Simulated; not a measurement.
# BSiH6F: results and run times by method

BSiH6F has 9 atoms, and is taken here as neutral and with spin multiplicity 1. A geometry optimisation at the CAM-B3LYP-D4/def2-SVP level (76 basis functions) finished in 29 s, on 2 threads of an AMD EPYC 7R43 (Zen 3).

Neighbour distances at the start include: B–Si 1.98 Å, B–F 1.32 Å, Si–H 1.49 to 1.50 Å, B–H 1.21 Å. No bond of normal length joins BSiH4F and H2, which come within 2.30 Å. Geometry optimisation, run with an electronic-structure code. Settings: def2-SVP (76 functions). CAM-B3LYP-D4 took 29 s on 2 threads of an AMD EPYC 7R43 (Zen 3). Result: energy −417.55012 hartree, dipole 0.51 D.

Neighbour distances at the start include: B–Si 1.98 Å, B–F 1.33 Å, Si–H 1.49 to 1.50 Å, B–H 1.21 Å. No bond of normal length joins BSiH4F and H2, which come within 2.31 Å. Geometry optimisation, run with an electronic-structure code. Settings: 6-31G* (61 functions). r²SCAN took 67 s on 1 thread of an Arm Neoverse V2. Result: energy −417.66114 hartree, dipole 0.42 D.

The CAM-B3LYP-D4/def2-SVP run was launched with `dft run input.yaml --threads 2 --pin off --max-ram 3072MiB --backend cpu --events-out ev --progress --plain --runs-dir out`.

Times are wall-clock times, each measured once on a shared host, where other jobs can slow it. The program was a development build of December 2026, and later builds may differ in speed. Unless noted, its times include a search for a lower state from other starts. The results hold for the settings shown, and need not be converged.
